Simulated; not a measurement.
# The cost of calculations on TaN3H5F

TaN3H5F has 10 atoms, and is taken here with a charge of +1 and with spin multiplicity 2. A run at the PBE0/def2-TZVPD level (239 basis functions) needed 61 s, on 2 threads of an Arm Neoverse V1.

Neighbour distances: Ta–F 1.91 Å, Ta–N 1.77 to 1.98 Å, N–H 1.01 to 1.02 Å. Single point, computed with an electronic-structure code. Settings: def2-TZVPD (239 functions); unrestricted; core potential. PBE0 took 61 s on 2 threads of an Arm Neoverse V1. Result: energy −323.79222 hartree.

Another geometry was used too. Neighbour distances: Ta–F 1.95 Å, Ta–N 1.77 to 1.94 Å, N–H 0.97 to 1.06 Å. The geometry need not be a minimum. Single point, run with an electronic-structure code. Settings: def2-SVPD (158 functions); unrestricted; core potential. ωB97X took 12 s on 4 threads of an Arm Neoverse V2. Result: energy −323.70711 hartree.

The PBE0/def2-TZVPD run was launched with `dft run input.yaml --threads 2 --pin off --max-ram 5220MiB --events-out events.jsonl --progress --plain --runs-dir runs`.

Times are wall-clock times, each measured once on a host shared with other jobs, which makes it rough. The times of the program are those of a development build of December 2026. Unless noted, its times include a search for a lower state from other starts. The results hold for the settings shown, and need not be converged.
